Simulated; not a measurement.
# CH4BO: results and run times by method

CH4BO has 7 atoms, and is taken here as neutral and with spin multiplicity 2. A run at the CCSD(T)/def2-TZVPP level (149 basis functions) needed 79 s, on 2 threads of an Arm Neoverse V1.

Neighbour distances: C–O 1.22 Å, B–C 1.60 Å, C–H 1.10 Å, B–H 1.19 to 1.32 Å. Single points, run with an electronic-structure code. Settings: def2-TZVPP (149 functions); unrestricted. Each one ran with 2 threads of an Arm Neoverse V1.
- PBE-D4: 2.2 s; energy −140.37512 hartree
- r²SCAN-D4: 5.0 s; energy −140.46877 hartree
- B3LYP-D4: 4.1 s; energy −140.55969 hartree
- PBE0-D4: 3.5 s; energy −140.37888 hartree
- ωB97M-V: 11 s; energy −140.47595 hartree
- CCSD(T) (3 frozen orbitals): 79 s; energy −140.24795 hartree, correlation energy −0.54864 hartree

No ratio to PBE-D4 is drawn for the higher levels, because of different settings or searches for a lower state.

The CCSD(T) run was launched with `dft run in.yaml --threads 2 --pin off --events-out ev --progress --plain --max-ram 4352MiB`.

Times are wall-clock times, each measured once on a host shared with other jobs, which makes it rough. The program was a development build of December 2026, and later builds may differ in speed. Unless noted, its times include a search for a lower state from other starts. Results belong to these settings; their convergence is not shown here.
